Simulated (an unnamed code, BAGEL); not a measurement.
How long does r²SCAN0 take for ZnBHOF2?

ZnBHOF2 (SMILES [OH][Zn][B](F)F) has 6 atoms, and is taken here as neutral and with spin multiplicity 3, which need not be its ground state. A run at the r²SCAN0/aug-cc-pVDZ level (160 basis functions) took 32 s in the unnamed code, on 4 threads of an Arm Neoverse V1. Every run below took under a minute.

Neighbour distances: Zn–O 1.78 Å, Zn–B 2.05 Å, B–F 1.32 Å, O–H 0.96 Å. Single point with forces, run with the unnamed code. Settings: aug-cc-pVDZ (160 functions); restricted open-shell. r²SCAN0 took 32 s on 4 threads of an Arm Neoverse V1. Result: energy −2079.57709 hartree, dipole 1.72 D.

Another geometry was used too. Neighbour distances: Zn–O 1.70 Å, Zn–B 2.03 Å, B–F 1.32 Å, O–H 0.95 Å. Single point, computed with BAGEL 1.2.2. Settings: 6-31G* (92 functions); unrestricted; density fitting with qzvpp-jkfit. HF took 12 s on 1 thread of an Arm Neoverse N1. Result: energy −2076.44549 hartree, dipole 1.08 D.

The r²SCAN0/aug-cc-pVDZ run was launched with:
    dft run in.yaml --threads 4 --pin off --events-out ev --progress --plain --max-ram 10444MiB

Each time is the wall time of a single run on a host shared with other jobs, which makes it rough. The unnamed code was a development build of December 2026, and later builds may differ in speed. Unless noted, its times include a search for a lower state from other starts. Results belong to these settings; their convergence is not shown here.
